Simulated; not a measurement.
# What PBE and PBE0 cost for CAuBrO

CAuBrO has 4 atoms, and is taken here with a charge of +1 and with spin multiplicity 2. A run at the PBE0-D4/def2-TZVP level (150 basis functions) needed 27 s, on 4 threads of an Arm Neoverse N1, building on an earlier run. Every run below took under a minute.

Neighbour distances: Au–Br 2.37 Å, Au–C 1.90 Å, C–O 1.14 Å. Single points, computed with an electronic-structure code. Settings: def2-TZVP (150 functions); unrestricted; no search from other starts; core potential; started from an earlier run. Each run used 4 threads of an Arm Neoverse N1.

| Method | Energy (hartree) | Wall time |
| --- | --- | --- |
| PBE-D4 | −2822.52480 | 17 s |
| r²SCAN-D4 | −2822.97172 | 46 s |
| PBE0-D4 | −2822.55580 | 27 s |

No ratio to PBE-D4 is drawn for r²SCAN-D4 or PBE0-D4, because of a start from an earlier run.

The PBE0-D4 run was launched with `dft run in.yaml --threads 4 --pin off --events-out ev --progress --plain --max-ram 3916MiB`.

Each time is the wall time of a single run on a shared host, where other jobs can slow it. The times of the program are those of a development build of December 2026. The results hold for the settings shown, and need not be converged.
